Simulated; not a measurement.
# Te4Se at 7 levels of theory: results, times and hardware

Te4Se has 5 atoms, and is taken here with a charge of −1 and with spin multiplicity 2. A run at the RPA@PBE/def2-TZVPD level (293 basis functions) finished in 43 s, on 4 threads of an Arm Neoverse V1, building on an earlier run. Every run below took under a minute.

Neighbour distances: Te–Te 2.69 Å, Te–Se 2.63 to 2.64 Å. Single points, computed with an electronic-structure code. Settings: def2-TZVPD (293 functions); unrestricted; no search from other starts; core potential; started from an earlier run. Each run used 4 threads of an Arm Neoverse V1.

| Method | Energy (hartree) | Correlation energy (hartree) | Wall time | Notes |
| --- | --- | --- | --- | --- |
| BLYP-D4 | −3473.73809 | – | 15 s |  |
| revPBE-D4 | −3473.87966 | – | 13 s |  |
| B97M-V | −3473.37092 | – | 45 s |  |
| r²SCAN-D4 | −3474.28167 | – | 25 s |  |
| PBE0-D4 | −3473.63510 | – | 31 s |  |
| MP2 | −3470.12879 | −2.11052 | 50 s | 25 frozen orbitals |
| RPA@PBE | −3470.65748 | −2.73791 | 43 s | 25 frozen orbitals |

No ratio to BLYP-D4 is drawn for the higher levels, because of a start from an earlier run.

The RPA@PBE run was launched with `dft run in.yaml --threads 4 --pin off --events-out ev --progress --plain --max-ram 4787MiB`.

Times are wall-clock times, each measured once on a shared host, where other jobs can slow it. The times of the program are those of a development build of December 2026. The results hold for the settings shown, and need not be converged.
